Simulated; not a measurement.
# Timings for ScSiN2H7O: HF and r²SCAN

ScSiN2H7O has 12 atoms, and is taken here as neutral and with spin multiplicity 3, which need not be its ground state. A run at the r²SCAN-D4/def2-SVP level (126 basis functions) took 7.2 s, on 2 threads of an Arm Neoverse V2. Every run below took under ten seconds.

Neighbour distances include: Sc–O 2.06 Å, Sc–N 2.18 Å, Si–O 1.57 Å, N–N 1.30 Å. Single points, run with an electronic-structure code. Settings: unrestricted. Each run used 2 threads of an Arm Neoverse V2.

| Method | Basis | Energy (hartree) | Wall time | Notes |
| --- | --- | --- | --- | --- |
| r²SCAN-D4 | def2-SVP (126 functions) | −1238.60084 | 7.2 s | no search from other starts |
| HF | STO-3G (49 functions) | −1223.19714 | 0.50 s |  |

No cost ratio is given, since the runs differ in settings.

The r²SCAN-D4/def2-SVP run was launched with `dft run input.yaml --threads 2 --pin off --max-ram 6090MiB --events-out events.jsonl --progress --plain --runs-dir runs`.

Each time is the wall time of a single run on a shared host, where other jobs can slow it. The times of the program are those of a development build of December 2026. Unless noted, its times include a search for a lower state from other starts. Results belong to these settings; their convergence is not shown here.
